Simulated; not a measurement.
# Timings for AuSnCl3: PBE and r²SCAN

The system is a crystal of composition AuSnCl3. A run at the r²SCAN level (10 atoms, 6×6×6 k mesh) finished in 11 min, on 1 thread of an Intel Xeon at 2.5 GHz (Skylake/Cascade Lake).

Cell: 10 atoms, space group R-3c, edges of 6.514 Å, angles of 73.9°, 24.90 Å³ per atom. Single points with forces, stress, bands on a path, DOS, Bader charges, populations and fields on a grid, computed with an electronic-structure code. Settings: a 6×6×6 k mesh; no spin polarisation. Each one ran with 1 thread of an Intel Xeon at 2.5 GHz (Skylake/Cascade Lake).
- PBE (plane waves to 420 eV with PAW): 7.5 min; gap 1.13 eV, pressure 0.0 GPa, largest force 0.000 eV/Å
- r²SCAN (plane waves to 500 eV with PAW): 11 min; gap 1.37 eV, pressure −1.2 GPa, largest force 0.029 eV/Å

No cost ratio is given, since the runs differ in settings.

The r²SCAN run was launched with `dft run input.yaml --threads 1 --pin off --max-ram 2560MiB --backend cpu --events-out ev --progress --plain --runs-dir out`.

Each time is the wall time of a single run on a shared host, where other jobs can slow it. The program was a development build of December 2026, and later builds may differ in speed. Gaps are read on the k mesh, which can miss the band edges. Results belong to these settings; their convergence is not shown here.
